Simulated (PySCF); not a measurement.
The cost of calculations on C9H8S

C9H8S (SMILES Cc1cccc2ccsc12) has 18 atoms, and is taken here as neutral and with spin multiplicity 1. A run at the B3LYP/def2-SVP level (184 basis functions) finished in 22 s in PySCF, on 1 thread of an Intel Xeon Platinum 8375C (Ice Lake). Every run below took under a minute.

Neighbour distances: C–S 1.73 to 1.74 Å, C–C 1.35 to 1.50 Å, C–H 1.07 to 1.09 Å. NMR calculation, computed with PySCF 2.14.0 (with in-house routines). Settings: pcSseg-1 (217 functions); density fitting; continuum solvent, benzene. mPW1PW91 took 59 s on 1 thread of an Intel Xeon Platinum 8375C (Ice Lake). Result: mean C shielding 63.5 ppm, mean H shielding 25.92 ppm, HOMO–LUMO gap 5.56 eV.

The geometry is the same as above. Single point, run with PySCF 2.14.0 (with in-house routines). Settings: def2-SVP (184 functions); density fitting; continuum solvent, benzene. B3LYP took 22 s on 1 thread of an Intel Xeon Platinum 8375C (Ice Lake). Result: energy −745.61668 hartree, HOMO–LUMO gap 5.22 eV, dipole 0.15 D.

Each time is the wall time of a single run on a shared host, where other jobs can slow it. Results belong to these settings; their convergence is not shown here.
